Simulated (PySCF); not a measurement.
# The cost of calculations on C4H15F3O4Si4

C4H15F3O4Si4 (SMILES CO[SiH](O[SiH2]F)O[Si](C)(F)O[Si](C)(C)F) has 30 atoms, and is taken here as neutral and with spin multiplicity 1. A run at the B3LYP/def2-SVP level (301 basis functions) finished in 34 s in PySCF, on 1 thread of an AMD EPYC 9R45 (Zen 5).

Neighbour distances include: Si–F 1.61 to 1.62 Å, Si–O 1.60 to 1.63 Å, Si–C 1.88 to 1.89 Å, C–O 1.40 Å. NMR calculation, computed with PySCF 2.14.0 (with in-house routines). Settings: 6-31G* (256 functions); density fitting. mPW1PW91 took 61 s on 1 thread of an AMD EPYC 9R45 (Zen 5). Result: mean C shielding 183.5 ppm, mean H shielding 30.48 ppm, HOMO–LUMO gap 9.14 eV.

The geometry is the same as above. Single point, run with PySCF 2.14.0 (with in-house routines). Settings: def2-SVP (301 functions); density fitting. B3LYP took 34 s on 1 thread of an AMD EPYC 9R45 (Zen 5). Result: energy −1919.52280 hartree, HOMO–LUMO gap 8.75 eV, dipole 3.38 D.

Each time is the wall time of a single run on a host shared with other jobs, which makes it rough. The results hold for the settings shown, and need not be converged.
